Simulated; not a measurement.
# AgIn32O48 at 3 levels of theory: results, times and hardware

The system is a supercell of composition AgIn32O48. A run at the HSE06 level (81 atoms, 1×1×1 k mesh) took 5.8 min, on 8 threads of an Intel Xeon Platinum 8259CL (Cascade Lake), building on an earlier run.

Cell: 81 atoms, edges of 10.289 Å, angles of 90°, 13.45 Å³ per atom. Single points with forces, computed with an electronic-structure code. Settings: a 1×1×1 k mesh; spin-polarised; total moment held. Each one ran with 8 threads of an Intel Xeon Platinum 8259CL (Cascade Lake).
- PBE (plane waves to 420 eV with PAW (an earlier set); started from an earlier run): 10 s; gap 0.03 eV, largest force 0.035 eV/Å, net moment 1.00 μB
- r²SCAN (plane waves to 500 eV with PAW (an earlier set)): 45 s; gap 0.04 eV, largest force 0.108 eV/Å, net moment 1.00 μB
- HSE06 (plane waves to 420 eV with PAW (an earlier set); started from an earlier run; also populations, field gradients and analysis of states): 5.8 min; gap 0.25 eV, largest force 0.187 eV/Å, net moment 1.00 μB

No ratio to PBE is drawn for r²SCAN or HSE06, since the runs differ in settings. From PBE to HSE06 the gap goes from 0.03 to 0.25 eV. At one k point in this cell, the results of HSE06 may be off.

The HSE06 run was launched with `dft run input.yaml --threads 8 --pin off --max-ram 19783MiB --backend cpu --events-out ev --progress --plain --runs-dir out`.

Times are wall-clock times, each measured once on a shared host, where other jobs can slow it. The times of the program are those of a development build of December 2026. With spin, its times can include a search for a lower state. Gaps lie between the cell's highest filled and lowest empty level on the k mesh. The results hold for the settings shown, and need not be converged.
